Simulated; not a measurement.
What PBE and CCSD(T) cost for YCu4

YCu4 has 5 atoms, and is taken here with a charge of +1 and with spin multiplicity 1. A run at the CCSD(T)/def2-SVP level (155 basis functions) finished in 70 s, on 4 threads of an Arm Neoverse V2, building on an earlier run. Every run below took under five minutes.

Neighbour distances: Y–Cu 2.59 to 2.69 Å, Cu–Cu 2.37 to 2.86 Å. Single points, run with an electronic-structure code. Settings: no search from other starts; core potential; started from an earlier run. Each one ran with 4 threads of an Arm Neoverse V2.

Method      Basis                      Energy (hartree)  Correlation energy (hartree)  HOMO–LUMO gap (eV)  Wall time  Notes
LDA         def2-TZVP (220 functions)  −6589.17852       –                             0.53                3.0 s
PBE-D4      def2-TZVP (220 functions)  −6599.34218       –                             0.56                6.5 s      also forces
r²SCAN-D4   def2-TZVP (220 functions)  −6600.24676       –                             0.82                12 s
HF          def2-TZVP (220 functions)  −6593.35998       –                             5.11                9.0 s
PBE0-D4     def2-TZVP (220 functions)  −6599.26723       –                             1.86                14 s
r²SCANh-D4  def2-TZVP (220 functions)  −6600.13161       –                             1.33                16 s
MP2         def2-TZVP (220 functions)  −6595.40186       −2.04188                      –                   13 s       36 frozen orbitals
CCSD(T)     def2-SVP (155 functions)   −6593.86852       −1.43346                      –                   70 s       36 frozen orbitals

No ratio to PBE-D4/def2-TZVP is drawn for the higher levels, since the runs differ in settings.

The CCSD(T)/def2-SVP run was launched with:
    dft run in.yaml --threads 4 --pin off --events-out ev --progress --plain --max-ram 4787MiB

Each time is the wall time of a single run on a shared host, where other jobs can slow it. The times of the program are those of a development build of December 2026. The results hold for the settings shown, and need not be converged.
